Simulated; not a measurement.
# C10H8O2Ru at 4 levels of theory: results, times and hardware

C10H8O2Ru has 21 atoms, and is taken here as neutral and with spin multiplicity 1. A run at the MP2/def2-SVP level (239 basis functions) finished in 9.5 s, on 4 threads of an Arm Neoverse V1, building on an earlier run. Every run below took under a minute.

Neighbour distances: Ru–C 1.86 to 2.29 Å, C–O 1.16 Å, C–C 1.23 to 1.50 Å, C–H 1.08 to 1.11 Å. Single points, computed with an electronic-structure code. Settings: no search from other starts; core potential; started from an earlier run. Each run used 4 threads of an Arm Neoverse V1.

| Method | Basis | Energy (hartree) | Correlation energy (hartree) | HOMO–LUMO gap (eV) | Wall time | Notes |
| --- | --- | --- | --- | --- | --- | --- |
| PBE-D4 | def2-SVP (239 functions) | −630.28350 | – | 3.04 | 6.0 s |  |
| r²SCAN-D4 | def2-TZVP (460 functions) | −631.24570 | – | 3.38 | 23 s |  |
| PBE0-D4 | def2-SVP (239 functions) | −630.24094 | – | 5.13 | 10 s |  |
| MP2 | def2-SVP (239 functions) | −628.90394 | −2.19729 | – | 9.5 s | 12 frozen orbitals |

No ratio to PBE-D4/def2-SVP is drawn for r²SCAN-D4/def2-TZVP, PBE0-D4/def2-SVP or MP2/def2-SVP, because of different settings or a start from an earlier run.

The MP2/def2-SVP run was launched with `dft run in.yaml --threads 4 --pin off --events-out ev --progress --plain --max-ram 6963MiB`.

Times are wall-clock times, each measured once on a shared host, where other jobs can slow it. The times of the program are those of a development build of December 2026. The results hold for the settings shown, and need not be converged.
